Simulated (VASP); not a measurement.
# What PBEsol and r²SCAN cost for HfSb2

The system is a crystal of composition HfSb2. A relaxation of cell and atoms at the r²SCAN level (6 atoms, 7×7×3 k mesh) finished in 11 min in VASP, with 1 MPI rank on an Intel Xeon 6975P-C (Granite Rapids).

Starting cell: 6 atoms, space group P4/nmm, edges of 4.123, 4.123 and 8.534 Å, angles of 90°, 24.18 Å³ per atom. Relaxations of cell and atoms, run with VASP 6.6.1. Settings: no spin polarisation.
- PBEsol (plane waves to 500 eV with PAW (Hf_pv, Sb); 10×10×4 mesh): 14 min with 1 MPI rank on an Intel Xeon; relaxed volume 23.53 Å³/atom, no gap
- SCAN (plane waves to 600 eV with PAW (Hf_pv, Sb); 7×7×3 mesh): 21 min with 1 MPI rank on an Intel Xeon 6975P-C (Granite Rapids); relaxed volume 23.72 Å³/atom, no gap
- r²SCAN (plane waves to 600 eV with PAW (Hf_pv, Sb); 7×7×3 mesh): 11 min with 1 MPI rank on an Intel Xeon 6975P-C (Granite Rapids); relaxed volume 24.20 Å³/atom, no gap

No ratio to PBEsol is drawn for SCAN or r²SCAN, since the runs differ in hardware and settings.

The r²SCAN run was launched with `mpirun -np 1 vasp_std > vasp.out`.

Times are wall-clock times, each measured once on a host shared with other jobs, which makes it rough. The results hold for the settings shown, and need not be converged.
